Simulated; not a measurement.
# Timings for YB: PBE, full CI and more

YB has 2 atoms, and is taken here with a charge of +1 and with spin multiplicity 4, which need not be its ground state. A run at the full CI/def2-SVP level (45 basis functions) finished in 2.0 min, on 1 thread of an Arm Neoverse V2. Every run below took under five minutes.

Neighbour distances: Y–B 2.20 Å. Single points, computed with an electronic-structure code. Settings: def2-SVP (45 functions); core potential. Each run used 1 thread of an Arm Neoverse V2.

| Method | Energy (hartree) | Correlation energy (hartree) | Wall time | Notes |
| --- | --- | --- | --- | --- |
| BLYP | −62.66264 | – | 12 s | unrestricted |
| PBE | −62.66874 | – | 11 s | unrestricted |
| r²SCAN | −62.70747 | – | 23 s | unrestricted; also forces |
| HF | −62.15593 | – | 1.3 s | unrestricted |
| B3LYP | −62.71314 | – | 2.7 s | unrestricted |
| CAM-B3LYP | −62.63183 | – | 3.6 s | unrestricted |
| PBE0 | −62.65726 | – | 2.3 s | unrestricted; also forces |
| B2PLYP | −62.52670 | – | 3.6 s | 5 frozen orbitals; unrestricted |
| RPA@PBE | −62.32261 | −0.18131 | 12 s | 5 frozen orbitals; unrestricted |
| CCSD(T) | −62.25816 | −0.10223 | 12 s | 5 frozen orbitals; unrestricted; also forces |
| CCSDT(Q) | −62.26005 | −0.10412 | 22 s | 5 frozen orbitals; unrestricted |
| full CI | −62.25909 | – | 2.0 min | 5 frozen orbitals; restricted open-shell |

No ratio to PBE is drawn for the higher levels, because of different settings or searches for a lower state. CCSDT(Q) lies 1.89 millihartree below CCSD(T). The T1 diagnostic reaches 0.054, so coupled cluster is less dependable here than usual.

The full CI run was launched with `dft run in.yaml --threads 1 --pin off --events-out ev --progress --plain --max-ram 2393MiB`.

Each time is the wall time of a single run on a shared host, where other jobs can slow it. The program was a development build of December 2026, and later builds may differ in speed. Unless noted, its times include a search for a lower state from other starts. Results belong to these settings; their convergence is not shown here.
